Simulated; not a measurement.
# Timings for Si2H2OClF: r²SCAN and PBE0

Si2H2OClF (SMILES F[SiH2]O[Si]Cl) has 7 atoms, and is taken here as neutral and with spin multiplicity 3, which need not be its ground state. A run at the PBE0/def2-TZVPD level (230 basis functions) needed 11 s, on 1 thread of an Intel Xeon 6975P-C (Granite Rapids).

Neighbour distances: Si–Cl 2.16 Å, Si–F 1.63 Å, Si–O 1.68 to 1.69 Å, Si–H 1.49 Å. Single point, run with an electronic-structure code. Settings: def2-TZVPD (230 functions); unrestricted. PBE0 took 11 s on 1 thread of an Intel Xeon 6975P-C (Granite Rapids). Result: energy −1215.07359 hartree.

Another geometry was used too. Neighbour distances: Si–Cl 2.06 Å, Si–F 1.60 Å, Si–O 1.62 Å, Si–H 1.45 Å. Single point, run with an electronic-structure code. Settings: def2-SVP (92 functions); unrestricted; no search from other starts. r²SCAN-D4 took 2.7 s on 1 thread of an Intel Xeon 6975P-C (Granite Rapids). Result: energy −1214.89615 hartree.

The PBE0/def2-TZVPD run was launched with `dft run input.yaml --threads 1 --pin off --max-ram 2610MiB --events-out events.jsonl --progress --plain --runs-dir runs`.

Times are wall-clock times, each measured once on a host shared with other jobs, which makes it rough. The program was a development build of December 2026, and later builds may differ in speed. Unless noted, its times include a search for a lower state from other starts. Results belong to these settings; their convergence is not shown here.
